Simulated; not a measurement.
# How long does CCSD(T) take for CHBTe?

CHBTe (SMILES [CH+]=[B-]=[Te]) has 4 atoms, and is taken here as neutral and with spin multiplicity 3, which need not be its ground state. A run at the CCSD(T)/def2-TZVPP level (126 basis functions) needed 1.9 min, on 1 thread of an Intel Xeon at 2.5 GHz (Skylake/Cascade Lake). Every run below took under five minutes.

Neighbour distances: B–Te 2.03 Å, B–C 1.39 Å, C–H 1.09 Å. Single points, computed with an electronic-structure code. Settings: unrestricted; core potential. Hardware for each run: 1 thread of an Intel Xeon at 2.5 GHz (Skylake/Cascade Lake).
- PBE0 (def2-TZVPD, 142 functions; also forces): 18 s; energy −331.42876 hartree, dipole 0.57 D
- CCSD(T) (def2-TZVPP, 126 functions; 6 frozen orbitals): 1.9 min; energy −330.76331 hartree, correlation energy −0.67824 hartree

No cost ratio is given, since the runs differ in settings. ⟨S²⟩ of the unrestricted determinant reaches 2.26, against 2.00 for a pure spin state.

The CCSD(T)/def2-TZVPP run was launched with `dft run input.yaml --threads 1 --pin off --max-ram 2610MiB --events-out events.jsonl --progress --plain --runs-dir runs`.

Each time is the wall time of a single run on a shared host, where other jobs can slow it. The times of the program are those of a development build of December 2026. Unless noted, its times include a search for a lower state from other starts. Results belong to these settings; their convergence is not shown here.
